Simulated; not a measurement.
Cs4SI2: results and run times by method

The system is a crystal of composition Cs4SI2. A run at the r²SCAN level (14 atoms, 4×2×6 k mesh) finished in 12 min, on 1 thread of an Arm Neoverse N1.

Cell: 14 atoms, space group Pbam, edges of 9.622, 15.494 and 5.443 Å, angles of 90°, 57.96 Å³ per atom. Single points with forces and stress, run with an electronic-structure code. Settings: no spin polarisation.

Method  Basis        k mesh  Gap (eV)  Pressure (GPa)  Largest force (eV/Å)  Wall time  Hardware
PBE     PAW, 420 eV  2×1×4   1.88      0.0             0.003                 15 s       4 threads, Arm Neoverse N1
r²SCAN  PAW, 500 eV  4×2×6   2.27      −0.2            0.029                 12 min     1 thread, Arm Neoverse N1

No ratio is drawn from the two times, since the runs differ in hardware and settings.

The r²SCAN run was launched with:
    dft run input.yaml --threads 1 --pin off --max-ram 2560MiB --backend cpu --events-out ev --progress --plain --runs-dir out

Times are wall-clock times, each measured once on a host shared with other jobs, which makes it rough. The program was a development build of December 2026, and later builds may differ in speed. Gaps are read on the k mesh, which can miss the band edges. Results belong to these settings; their convergence is not shown here.
